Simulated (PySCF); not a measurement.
# Timings for C3H6AlFS: HF, MP2 and more

C3H6AlFS (SMILES C=[C]([AlH][F])SC) has 12 atoms, and is taken here as neutral and with spin multiplicity 1. A run at the MP2/6-311+G** level (184 basis functions) needed 3.0 min in PySCF, on 1 thread of an Intel Xeon at 2.7 GHz. Every run below took under five minutes.

Neighbour distances include: C–S 1.76 to 1.82 Å, Al–F 1.65 Å, Al–C 1.99 Å, C–C 1.34 Å. Single points with forces, computed with PySCF 2.14.0. Hardware for each run: 1 thread of an Intel Xeon at 2.7 GHz.
- HF (def2-SVP, 122 functions): 17 s; energy −855.65704 hartree, HOMO–LUMO gap 10.29 eV, dipole 0.44 D
- B3LYP (6-31G*, 110 functions; Cartesian functions): 83 s; energy −858.43820 hartree, HOMO–LUMO gap 4.56 eV, dipole 0.13 D
- PBE0 (def2-SVP, 122 functions): 75 s; energy −857.57310 hartree, HOMO–LUMO gap 4.95 eV, dipole 0.14 D
- MP2 (6-311+G**, 184 functions; 14 frozen orbitals): 3.0 min; energy −856.93919 hartree, correlation energy −0.84165 hartree

With matching settings and hardware, PBE0/def2-SVP took about 4.4 times as long as HF/def2-SVP. No ratio to HF/def2-SVP is drawn for B3LYP/6-31G* or MP2/6-311+G**, since the runs differ in settings.

The MP2/6-311+G** run was launched with `OMP_NUM_THREADS=1 python calc.py`.

Each time is the wall time of a single run on a shared host, where other jobs can slow it. The results hold for the settings shown, and need not be converged.
